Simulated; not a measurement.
# Timings for SrLa15O23: PBE, HSE06 and more

The system is a supercell of composition SrLa15O23. A run at the HSE06 level (39 atoms, 1×1×1 shifted k mesh) needed 3.9 min, on 8 threads of an Intel Xeon Platinum 8175M (Skylake), building on an earlier run. Every run below took under five minutes.

Cell: 39 atoms, edges of 7.881, 7.881 and 12.376 Å, angles of 90°, 90° and 120°, 17.07 Å³ per atom. Single points with forces, computed with an electronic-structure code. Settings: a 1×1×1 shifted k mesh; spin-polarised; total moment held. Each run used 8 threads of an Intel Xeon Platinum 8175M (Skylake).

| Method | Basis | Gap (eV) | Largest force (eV/Å) | Net moment (μB) | Wall time | Notes |
| --- | --- | --- | --- | --- | --- | --- |
| PBE | PAW (an earlier set), 550 eV | 1.09 | 0.026 | 1.00 | 17 s |  |
| r²SCAN | PAW (an earlier set), 500 eV | 1.41 | 0.050 | 1.00 | 32 s |  |
| HSE06 | PAW (an earlier set), 420 eV | 1.92 | 0.174 | 1.00 | 3.9 min | started from an earlier run; also populations, field gradients and analysis of states |

No ratio to PBE is drawn for r²SCAN or HSE06, since the runs differ in settings.

The HSE06 run was launched with `dft run input.yaml --threads 8 --pin off --max-ram 19783MiB --backend cpu --events-out ev --progress --plain --runs-dir out`.

Times are wall-clock times, each measured once on a host shared with other jobs, which makes it rough. The times of the program are those of a development build of December 2026. With spin, its times can include a search for a lower state. Gaps lie between the cell's highest filled and lowest empty level on the k mesh. The 1×1×1 mesh is coarse, and a denser one would cost more. Results belong to these settings; their convergence is not shown here.
